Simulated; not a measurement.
# How long does r²SCAN take for C6H13F?

C6H13F (SMILES CC(C)(C)CCF) has 20 atoms, and is taken here as neutral and with spin multiplicity 1. A run at the r²SCAN-D4/def2-SVP level (163 basis functions) finished in 2.3 s, on 4 threads of an Arm Neoverse V1. Every run below took under ten seconds.

Neighbour distances: C–F 1.38 Å, C–C 1.52 to 1.54 Å, C–H 1.09 Å. Single points, run with an electronic-structure code. Each run used 4 threads of an Arm Neoverse V1.

| Method | Basis | Energy (hartree) | Wall time | Notes |
| --- | --- | --- | --- | --- |
| r²SCAN-D4 | def2-SVP (163 functions) | −335.86615 | 2.3 s | no search from other starts |
| HF | STO-3G (48 functions) | −330.06700 | 0.22 s |  |

No ratio is drawn from the two times, since the runs differ in settings.

The r²SCAN-D4/def2-SVP run was launched with `dft run input.yaml --threads 4 --pin off --max-ram 7830MiB --events-out events.jsonl --progress --plain --runs-dir runs`.

Times are wall-clock times, each measured once on a host shared with other jobs, which makes it rough. The times of the program are those of a development build of December 2026. Unless noted, its times include a search for a lower state from other starts. Results belong to these settings; their convergence is not shown here.
